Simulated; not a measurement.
# What HF and r²SCAN cost for C4H6BrF

C4H6BrF (SMILES CC=C(Br)CF) has 12 atoms, and is taken here as neutral and with spin multiplicity 1. A run at the r²SCAN-D4/def2-SVP level (132 basis functions) finished in 1.6 s, on 4 threads of an Intel Xeon Platinum 8259CL (Cascade Lake).

Neighbour distances: C–Br 1.91 Å, C–F 1.37 Å, C–C 1.32 to 1.50 Å, C–H 1.08 to 1.10 Å. Single points, run with an electronic-structure code. Each one ran with 4 threads of an Intel Xeon Platinum 8259CL (Cascade Lake).
- r²SCAN-D4 (def2-SVP, 132 functions; no search from other starts): 1.6 s; energy −2829.36027 hartree
- HF (STO-3G, 49 functions): 0.26 s; energy −2795.78395 hartree

No ratio is drawn from the two times, since the runs differ in settings.

The r²SCAN-D4/def2-SVP run was launched with `dft run input.yaml --threads 4 --pin off --max-ram 7830MiB --events-out events.jsonl --progress --plain --runs-dir runs`.

Each time is the wall time of a single run on a host shared with other jobs, which makes it rough. The times of the program are those of a development build of December 2026. Unless noted, its times include a search for a lower state from other starts. The results hold for the settings shown, and need not be converged.
